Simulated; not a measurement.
# SiSO3: results and run times by method

SiSO3 has 5 atoms, and is taken here as neutral and with spin multiplicity 1. A run at the CCSD(T)/def2-SVP level (78 basis functions) took 14 s, on 1 thread of an Intel Xeon at 2.5 GHz (Skylake/Cascade Lake). Every run below took under a minute.

Neighbour distances: Si–S 2.49 Å, S–O 1.42 to 1.69 Å, Si–O 1.68 Å. Single points, computed with an electronic-structure code. Hardware for each run: 1 thread of an Intel Xeon at 2.5 GHz (Skylake/Cascade Lake).

| Method | Basis | Energy (hartree) | Correlation energy (hartree) | Wall time | Notes |
| --- | --- | --- | --- | --- | --- |
| PBE-D3(BJ) | aug-cc-pVDZ (123 functions) | −912.85174 | – | 6.3 s |  |
| B97M-V | def2-SVP (78 functions) | −912.68350 | – | 14 s |  |
| HF | def2-SVP (78 functions) | −910.59891 | – | 1.7 s |  |
| B3LYP-D4 | aug-cc-pVDZ (123 functions) | −913.41265 | – | 9.3 s |  |
| CAM-B3LYP-D3(BJ)-ATM | aug-cc-pVDZ (123 functions) | −913.32517 | – | 11 s |  |
| r²SCAN50-D3(BJ)-ATM | aug-cc-pVDZ (123 functions) | −913.12034 | – | 13 s |  |
| B2PLYP | def2-SVP (78 functions) | −912.49029 | – | 9.4 s | 13 frozen orbitals |
| MP2 | aug-cc-pVDZ (123 functions) | −911.87278 | −0.82070 | 8.4 s | 13 frozen orbitals |
| RPA@PBE | aug-cc-pVDZ (123 functions) | −912.21237 | −1.22877 | 15 s | 13 frozen orbitals |
| CCSD(T) | def2-SVP (78 functions) | −911.40291 | −0.80400 | 14 s | 13 frozen orbitals |

At the same numerical settings on the same kind of machine, B3LYP-D4/aug-cc-pVDZ took about 1.5 times as long as PBE-D3(BJ)/aug-cc-pVDZ, MP2/aug-cc-pVDZ about 1.3 times and RPA@PBE/aug-cc-pVDZ about 2.3 times. No ratio to PBE-D3(BJ)/aug-cc-pVDZ is drawn for B97M-V/def2-SVP, B2PLYP/def2-SVP or CCSD(T)/def2-SVP, since the runs differ in settings. A busy host probably lengthened the run of CCSD(T)/def2-SVP.

The CCSD(T)/def2-SVP run was launched with `dft run in.yaml --threads 1 --pin off --max-ram 2610MiB --events-out events.jsonl --progress --plain --runs-dir runs`.

Each time is the wall time of a single run on a host shared with other jobs, which makes it rough. The times of the program are those of a development build of December 2026. Unless noted, its times include a search for a lower state from other starts. Results belong to these settings; their convergence is not shown here.
